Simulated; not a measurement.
# C6H4AlF7O2: results and run times by method

C6H4AlF7O2 (SMILES [CH3][Al-]1([F])[O]C(C(F)(F)F)=CC(C(F)(F)F)=[O+]1) has 20 atoms, and is taken here as neutral and with spin multiplicity 1. A run at the CCSD(T)/def2-TZVPP level (563 basis functions) took 1.9 min, on one NVIDIA H100 GPU and 11 threads of an AMD EPYC 7R13 (Zen 3). Every run below took under five minutes.

Neighbour distances include: Al–F 1.66 Å, Al–O 1.85 Å, Al–C 1.93 Å, C–F 1.33 Å. Single points, run with an electronic-structure code. Hardware for each run: one NVIDIA H100 GPU and 11 threads of an AMD EPYC 7R13 (Zen 3).

| Method | Basis | Energy (hartree) | Correlation energy (hartree) | HOMO–LUMO gap (eV) | Dipole (D) | Wall time | Notes |
| --- | --- | --- | --- | --- | --- | --- | --- |
| BLYP-D4 | def2-TZVPP (563 functions) | −1323.38889 | – | 2.83 | – | 3.8 s |  |
| revPBE-D4 | def2-TZVPP (563 functions) | −1323.14283 | – | 2.89 | – | 7.0 s |  |
| B97M-V | def2-TZVPP (563 functions) | −1323.16287 | – | 3.32 | – | 4.3 s |  |
| r²SCAN-D4 | def2-TZVPP (563 functions) | −1323.00834 | – | 3.14 | 2.65 | 6.5 s | also forces |
| HSE06-D4 | def2-TZVPP (563 functions) | −1322.25949 | – | 4.15 | – | 4.5 s |  |
| PBE0-D4 | def2-TZVPP (563 functions) | −1322.31264 | – | 4.93 | – | 5.0 s |  |
| ωB97X-V | def2-TZVPP (563 functions) | −1323.11532 | – | 9.41 | – | 7.0 s |  |
| B2PLYP | def2-TZVPP (563 functions) | −1322.72807 | – | – | – | 6.0 s | 20 frozen orbitals |
| MP2 | def2-QZVPP (1045 functions) | −1321.45385 | −3.47467 | – | – | 9.0 s | 20 frozen orbitals |
| RPA@PBE | def2-TZVPP (563 functions) | −1322.56798 | −4.84641 | – | – | 8.0 s | 20 frozen orbitals |
| CCSD(T) | def2-TZVPP (563 functions) | −1321.26889 | −3.34405 | – | – | 1.9 min | 20 frozen orbitals |

No ratio to BLYP-D4/def2-TZVPP is drawn for the higher levels, because of different settings or a GPU on a shared host.

The CCSD(T)/def2-TZVPP run was launched with `dft run in.yaml --threads 11 --pin off --events-out ev --progress --plain --max-ram 174080MiB --backend cuda --devices 0, --max-vram 75GiB`.

Times are wall-clock times, each measured once on a shared host, where other jobs can slow it. The program was a development build of December 2026, and later builds may differ in speed. Unless noted, its times include a search for a lower state from other starts. The results hold for the settings shown, and need not be converged.
